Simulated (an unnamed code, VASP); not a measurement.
# What r²SCAN cost for BePtTe3

The system is a crystal of composition BePtTe3. A relaxation of cell and atoms at the r²SCAN+rVV10 level (10 atoms, 6×6×4 k mesh) took 3.5 min in the unnamed code, on 4 threads of an Arm Neoverse V2.

Starting cell: 10 atoms, space group Cmcm, edges of 6.323, 6.323 and 7.958 Å, angles of 90°, 90° and 118.8°, 27.88 Å³ per atom. Relaxation of cell and atoms, run with the unnamed code. Settings: plane waves to 500 eV with PAW; a 6×6×4 k mesh; no spin polarisation. r²SCAN+rVV10 took 3.5 min on 4 threads of an Arm Neoverse V2. Result: relaxed volume 28.56 Å³/atom, no gap.

The cell is the same as at the start above. Single point with forces, stress and fields on a grid, run with VASP 6.6.1. Settings: plane waves to 600 eV with PAW (Be, Pt, Te); a 4×4×4 k mesh; no spin polarisation; PBEsol. Result: no gap, pressure 0.0 GPa, largest force 0.035 eV/Å.

The r²SCAN+rVV10 run was launched with `dft run input.yaml --threads 4 --pin off --max-ram 4608MiB --backend cpu --events-out ev --progress --plain --runs-dir out`.

Each time is the wall time of a single run on a host shared with other jobs, which makes it rough. The unnamed code was a development build of December 2026, and later builds may differ in speed. Results belong to these settings; their convergence is not shown here.
